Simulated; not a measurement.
# Ga32O47 at 3 levels of theory: results, times and hardware

The system is a supercell of composition Ga32O47. A run at the HSE06 level (79 atoms, 1×1×1 k mesh) took 15 s, on one NVIDIA H100 GPU and 4 threads of an AMD EPYC 7R13 (Zen 3). Every run below took under a minute.

Cell: 79 atoms, edges of 10.798 Å, angles of 55.9°, 10.19 Å³ per atom. Single points with forces, computed with an electronic-structure code. Settings: no spin polarisation. Each one ran with one NVIDIA H100 GPU and 4 threads of an AMD EPYC 7R13 (Zen 3).

| Method | Basis | k mesh | Gap (eV) | Largest force (eV/Å) | Wall time |
| --- | --- | --- | --- | --- | --- |
| PBE | PAW (an earlier set), 420 eV | 1×1×1 shifted | 1.64 | 0.140 | 4.2 s |
| r²SCAN | PAW (an earlier set), 500 eV | 1×1×1 | 2.31 | 0.179 | 3.8 s |
| HSE06 | PAW (an earlier set), 420 eV | 1×1×1 | 2.57 | 0.245 | 15 s |

No ratio to PBE is drawn for r²SCAN or HSE06, since the runs differ in settings. At one k point in this cell, the results of HSE06 may be off.

Times are wall-clock times, each measured once on a shared host, where other jobs can slow it. Other jobs may have used the GPU too. The program was a development build of December 2026, and later builds may differ in speed. Gaps lie between the cell's highest filled and lowest empty level on the k mesh. The 1×1×1 mesh is coarse, and a denser one would cost more. The results hold for the settings shown, and need not be converged.
